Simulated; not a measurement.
# C3H5NS: results and run times by method

C3H5NS (SMILES N=CCC=S) has 10 atoms, and is taken here as neutral and with spin multiplicity 1. A run at the r²SCAN-D4/def2-SVP level (99 basis functions) took 1.6 s, on 2 threads of an Arm Neoverse V1. Every run below took under ten seconds.

Neighbour distances include: C–S 1.61 Å, C–N 1.25 Å, C–C 1.49 to 1.51 Å, N–H 1.02 Å. Single points, run with an electronic-structure code. Each one ran with 2 threads of an Arm Neoverse V1.
- r²SCAN-D4 (def2-SVP, 99 functions; no search from other starts): 1.6 s; energy −569.83711 hartree
- HF (STO-3G, 34 functions): 0.14 s; energy −561.93731 hartree

No ratio is drawn from the two times, since the runs differ in settings.

The r²SCAN-D4/def2-SVP run was launched with `dft run input.yaml --threads 2 --pin off --max-ram 4350MiB --events-out events.jsonl --progress --plain --runs-dir runs`.

Each time is the wall time of a single run on a shared host, where other jobs can slow it. The program was a development build of December 2026, and later builds may differ in speed. Unless noted, its times include a search for a lower state from other starts. Results belong to these settings; their convergence is not shown here.
